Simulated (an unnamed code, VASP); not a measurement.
# The cost of calculations on ZrHg3S2Cl6

The system is a periodic cell of composition ZrHg3S2Cl6. A run at the HSE06 level (24 atoms, 4×2×2 k mesh) needed 15 min in the unnamed code, on 6 threads of an AMD EPYC 9R45 (Zen 5).

Cell: 24 atoms, space group P2_1/c, edges of 6.671, 7.463 and 13.052 Å, angles of 90°, 91.3° and 90°, 27.07 Å³ per atom. Single points with forces, stress, DOS, Bader charges, populations and fields on a grid, run with the unnamed code. Settings: no spin polarisation. Hardware for each run: 6 threads of an AMD EPYC 9R45 (Zen 5).

| Method | Basis | k mesh | Gap (eV) | Pressure (GPa) | Largest force (eV/Å) | Wall time | Notes |
| --- | --- | --- | --- | --- | --- | --- | --- |
| r²SCAN | PAW (an earlier set), 500 eV | 4×4×2 | 3.17 | 0.0 | 0.006 | 76 s | also bands on a path |
| HSE06 | PAW (an earlier set), 420 eV | 4×2×2 | 3.98 | 0.1 | 0.165 | 15 min | also bands on a path |
| PBE0 | PAW (an earlier set), 420 eV | 4×2×2 | 4.71 | 0.1 | 0.163 | 4.2 min |  |

No ratio to r²SCAN is drawn for HSE06 or PBE0, since the runs differ in settings.

Starting cell: 24 atoms, space group P2_1/c, edges of 6.622, 7.350 and 12.908 Å, angles of 90°, 91.8° and 90°, 26.16 Å³ per atom. Relaxation of cell and atoms, computed with the unnamed code. Settings: plane waves to 500 eV with PAW (an earlier set); a 4×4×2 k mesh; no spin polarisation. r²SCAN took 1.8 min on 6 threads of an AMD EPYC 9R45 (Zen 5). Result: relaxed volume 27.07 Å³/atom, gap 3.17 eV.

Cell: 24 atoms, space group P2_1/c, edges of 6.622, 7.350 and 12.908 Å, angles of 90°, 91.8° and 90°, 26.16 Å³ per atom. Single point with forces, stress and field gradients, computed with VASP 6.6.1. Settings: plane waves to 440 eV with PAW (Cl, Hg, S, Zr_sv); a 4×4×3 k mesh; no spin polarisation; r²SCAN. Result: gap 3.20 eV, pressure 0.6 GPa, largest force 0.096 eV/Å.

The HSE06 run was launched with `dft run input.yaml --threads 6 --pin off --max-ram 14336MiB --backend cpu --events-out ev --progress --plain --runs-dir out`.

Each time is the wall time of a single run on a shared host, where other jobs can slow it. The times of the unnamed code are those of a development build of December 2026. Gaps are read on the k mesh, which can miss the band edges. The results hold for the settings shown, and need not be converged.
